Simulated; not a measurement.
# GeH at 13 levels of theory: results, times and hardware

GeH has 2 atoms, and is taken here with a charge of +1 and with spin multiplicity 5, which need not be its ground state. A run at the full CI/cc-pVTZ level (57 basis functions) took 3.4 s, on 1 thread of an Arm Neoverse V1. Every run below took under ten seconds.

Neighbour distances: Ge–H 1.57 Å. Single points, run with an electronic-structure code.

| Method | Basis | Energy (hartree) | Correlation energy (hartree) | Wall time | Hardware | Notes |
| --- | --- | --- | --- | --- | --- | --- |
| LDA | cc-pVTZ (57 functions) | −2073.72943 | – | 0.45 s | 1 thread, Arm Neoverse V1 | unrestricted |
| PBE | cc-pVTZ (57 functions) | −2076.60607 | – | 0.75 s | 1 thread, Arm Neoverse V1 | unrestricted |
| r²SCAN | cc-pVTZ (57 functions) | −2076.92965 | – | 1.9 s | 1 thread, Arm Neoverse V1 | unrestricted |
| HF | cc-pVTZ (57 functions) | −2075.40305 | – | 0.92 s | 1 thread, Arm Neoverse V1 | unrestricted |
| HSE06 | cc-pVTZ (57 functions) | −2076.67404 | – | 1.3 s | 1 thread, Arm Neoverse V1 | unrestricted |
| PBE0 | cc-pVTZ (57 functions) | −2076.67277 | – | 1.1 s | 1 thread, Arm Neoverse V1 | unrestricted |
| ωB97M-V | cc-pVTZ (57 functions) | −2076.80839 | – | 4.0 s | 1 thread, Arm Neoverse V1 | unrestricted |
| B2PLYP | cc-pVTZ (57 functions) | −2076.52031 | – | 1.4 s | 1 thread, Arm Neoverse V1 | 14 frozen orbitals; unrestricted |
| MP2 | cc-pVTZ (57 functions) | −2075.48387 | −0.08283 | 2.1 s | 1 thread, Arm Neoverse V1 | 9 frozen orbitals; restricted open-shell; also forces |
| RPA@PBE | cc-pVTZ (57 functions) | −2075.46763 | −0.07997 | 0.99 s | 1 thread, Arm Neoverse V1 | 14 frozen orbitals; unrestricted |
| CCSD(T) | cc-pVTZ (57 functions) | −2075.42418 | −0.02114 | 0.98 s | 1 thread, Arm Neoverse V1 | 14 frozen orbitals; unrestricted |
| CCSD(T) | cc-pVQZ (98 functions) | −2075.42879 | −0.02208 | 2.4 s | 1 thread, AMD EPYC 7R13 (Zen 3) | 14 frozen orbitals; unrestricted |
| CCSDT(Q) | cc-pVTZ (57 functions) | −2075.42427 | −0.02122 | 4.7 s | 1 thread, Arm Neoverse V1 | 14 frozen orbitals; unrestricted |
| CCSDT(Q) | cc-pVQZ (98 functions) | −2075.42888 | −0.02217 | 3.6 s | 1 × NVIDIA H100 + 2 threads, AMD EPYC 7R13 (Zen 3) | 14 frozen orbitals; unrestricted |
| full CI | cc-pVTZ (57 functions) | −2075.42236 | – | 3.4 s | 1 thread, Arm Neoverse V1 | 14 frozen orbitals; restricted open-shell |

No ratio to PBE/cc-pVTZ is drawn for the higher levels, because of different hardware or settings or searches for a lower state.

The full CI/cc-pVTZ run was launched with `dft run in.yaml --threads 1 --pin off --events-out ev --progress --plain --max-ram 2393MiB`.

Each time is the wall time of a single run on a host shared with other jobs, which makes it rough. Other jobs may have used the GPU too. The program was a development build of December 2026, and later builds may differ in speed. Unless noted, its times include a search for a lower state from other starts. Results belong to these settings; their convergence is not shown here.
